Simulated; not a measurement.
# Timings for In3Al2: PBE and r²SCAN

The system is a crystal of composition In3Al2. A run at the r²SCAN level (10 atoms, 8×8×2 k mesh) needed 38 s, on 1 thread of an Arm Neoverse V2. Every run below took under a minute.

Cell: 10 atoms, space group P4/mmm, edges of 3.711, 3.711 and 17.218 Å, angles of 90°, 23.71 Å³ per atom. Single points with forces and stress, computed with an electronic-structure code. Settings: no spin polarisation. Each run used 1 thread of an Arm Neoverse V2.
- PBE (plane waves to 420 eV with PAW; 6×6×2 mesh): 9.9 s; no gap, pressure 0.1 GPa, largest force 0.155 eV/Å
- r²SCAN (plane waves to 500 eV with PAW; 8×8×2 mesh): 38 s; no gap, pressure −1.7 GPa, largest force 0.097 eV/Å

No cost ratio is given, since the runs differ in settings.

The r²SCAN run was launched with `dft run input.yaml --threads 1 --pin off --max-ram 2560MiB --backend cpu --events-out ev --progress --plain --runs-dir out`.

Each time is the wall time of a single run on a host shared with other jobs, which makes it rough. The times of the program are those of a development build of December 2026. The results hold for the settings shown, and need not be converged.
